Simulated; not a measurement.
# The cost of calculations on Al3Sb3

Al3Sb3 has 6 atoms, and is taken here with a charge of +1 and with spin multiplicity 2. A run at the CCSD(T)/def2-SVP level (132 basis functions) needed 2.1 min, on 4 threads of an Arm Neoverse V1, building on an earlier run. Every run below took under five minutes.

Neighbour distances: Sb–Sb 2.87 Å, Al–Sb 2.64 to 3.06 Å, Al–Al 2.69 Å. Single points, computed with an electronic-structure code. Settings: unrestricted; no search from other starts; core potential. Each run used 4 threads of an Arm Neoverse V1.
- PBE-D4 (def2-TZVP, 261 functions; started from an earlier run): 11 s; energy −1447.60340 hartree
- PBE0-D4 (def2-TZVP, 261 functions): 35 s; energy −1447.68482 hartree
- CCSD(T) (def2-SVP, 132 functions; 27 frozen orbitals; started from an earlier run): 2.1 min; energy −1443.72001 hartree, correlation energy −0.55580 hartree

No ratio to PBE-D4/def2-TZVP is drawn for PBE0-D4/def2-TZVP or CCSD(T)/def2-SVP, since the runs differ in settings. ⟨S²⟩ of the unrestricted determinant reaches 0.94, against 0.75 for a pure spin state.

The CCSD(T)/def2-SVP run was launched with `dft run in.yaml --threads 4 --pin off --events-out ev --progress --plain --max-ram 4787MiB`.

Each time is the wall time of a single run on a host shared with other jobs, which makes it rough. The times of the program are those of a development build of December 2026. The results hold for the settings shown, and need not be converged.
